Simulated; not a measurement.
# The cost of calculations on C8H5NO

C8H5NO (SMILES C#Cc1ccncc1C=O) has 15 atoms, and is taken here as neutral and with spin multiplicity 1. A run at the CCSD(T)/def2-SVP level (165 basis functions) finished in 2.0 min, on 2 threads of an Intel Xeon at 2.7 GHz. Every run below took under five minutes.

Neighbour distances: C–O 1.21 Å, C–N 1.33 to 1.34 Å, C–C 1.21 to 1.49 Å, C–H 1.07 to 1.12 Å. Single points, run with an electronic-structure code. Each run used 2 threads of an Intel Xeon at 2.7 GHz.
- MP2 (def2-TZVPP, 380 functions; 10 frozen orbitals): 32 s; energy −436.89671 hartree, correlation energy −1.64718 hartree
- CCSD(T) (def2-SVP, 165 functions; 10 frozen orbitals): 2.0 min; energy −436.21390 hartree, correlation energy −1.45369 hartree

No cost ratio is given, since the runs differ in settings.

Another geometry was used too. Neighbour distances: C–O 1.20 Å, C–N 1.32 to 1.33 Å, C–C 1.20 to 1.47 Å, C–H 1.05 to 1.11 Å. Single point, run with an electronic-structure code. Settings: def2-SVP (165 functions); no search from other starts. r²SCAN-D4 took 4.2 s on 2 threads of an Intel Xeon at 2.7 GHz. Result: energy −437.17855 hartree, HOMO–LUMO gap 2.86 eV.

The CCSD(T)/def2-SVP run was launched with `dft run input.yaml --threads 2 --pin off --max-ram 5220MiB --events-out events.jsonl --progress --plain --runs-dir runs`.

Times are wall-clock times, each measured once on a shared host, where other jobs can slow it. The times of the program are those of a development build of December 2026. Unless noted, its times include a search for a lower state from other starts. Results belong to these settings; their convergence is not shown here.
